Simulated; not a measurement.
# Timings for SnC: PBE, HSE06 and more

The system is a crystal of composition SnC. A run at the HSE06 level (6 atoms, 6×6×2 k mesh) took 39 s, on one NVIDIA H100 GPU and 2 threads of an AMD EPYC 7R13 (Zen 3). Every run below took under five minutes.

Cell: 6 atoms, space group P3m1, edges of 3.559, 3.559 and 9.034 Å, angles of 90°, 90° and 120°, 16.51 Å³ per atom. Single points with forces, stress and bands on a path, run with an electronic-structure code. Settings: no spin polarisation.

| Method | Basis | k mesh | Gap (eV) | Pressure (GPa) | Largest force (eV/Å) | Wall time | Hardware |
| --- | --- | --- | --- | --- | --- | --- | --- |
| PBE | PAW, 420 eV | 12×12×4 | none | 2.5 | 0.251 | 13 s | 2 threads, AMD EPYC 7R13 (Zen 3) |
| r²SCAN | PAW, 500 eV | 12×12×4 | none | 0.0 | 0.004 | 21 s | 2 threads, AMD EPYC 7R13 (Zen 3) |
| HSE06 | PAW, 420 eV | 6×6×2 | 0.21 | −1.9 | 0.227 | 39 s | 1 × NVIDIA H100 + 2 threads, AMD EPYC 7R13 (Zen 3) |

No ratio to PBE is drawn for r²SCAN or HSE06, since the runs differ in hardware or settings.

Starting cell: 6 atoms, space group P3m1, edges of 3.586, 3.586 and 9.113 Å, angles of 90°, 90° and 120°, 16.91 Å³ per atom. Relaxation of cell and atoms, computed with an electronic-structure code. Further output: fields on a grid. Settings: plane waves to 500 eV with PAW; a 12×12×4 k mesh; no spin polarisation. r²SCAN took 1.8 min on 2 threads of an AMD EPYC 7R13 (Zen 3). Result: relaxed volume 16.51 Å³/atom, no gap.

The r²SCAN (relaxation) run was launched with `dft run input.yaml --threads 2 --pin off --max-ram 29491MiB --backend cpu --events-out ev --progress --plain --runs-dir out`.

Times are wall-clock times, each measured once on a host shared with other jobs, which makes it rough. Other jobs may have used the GPU too. The program was a development build of December 2026, and later builds may differ in speed. Gaps are read on the k mesh, which can miss the band edges. Results belong to these settings; their convergence is not shown here.
